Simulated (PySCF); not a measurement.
# C6H12Ge at 2 levels of theory: results, times and hardware

C6H12Ge (SMILES C=C([CH2][GeH3])C1CC1) has 19 atoms, and is taken here as neutral and with spin multiplicity 1. An NMR calculation at the PBE0/pcSseg-1 level (203 basis functions) took 45 s in PySCF, on 1 thread of an Arm Neoverse V2. Every run below took under a minute.

Neighbour distances: Ge–C 1.97 Å, C–C 1.34 to 1.51 Å, Ge–H 1.54 Å, C–H 1.09 to 1.10 Å. NMR calculations, computed with PySCF 2.14.0 (with in-house routines). Settings: pcSseg-1 (203 functions); density fitting. Each one ran with 1 thread of an Arm Neoverse V2.

| Method | Mean C shielding (ppm) | Mean H shielding (ppm) | HOMO–LUMO gap (eV) | Wall time | Notes |
| --- | --- | --- | --- | --- | --- |
| PBE0 | 129.4 | 28.89 | 7.02 | 45 s | also field gradients and fields on a grid |
| WP04 | 116.6 | 29.37 | 6.04 | 36 s |  |

No ratio is drawn from the two times, since the runs differ in settings.

Times are wall-clock times, each measured once on a shared host, where other jobs can slow it. The results hold for the settings shown, and need not be converged.
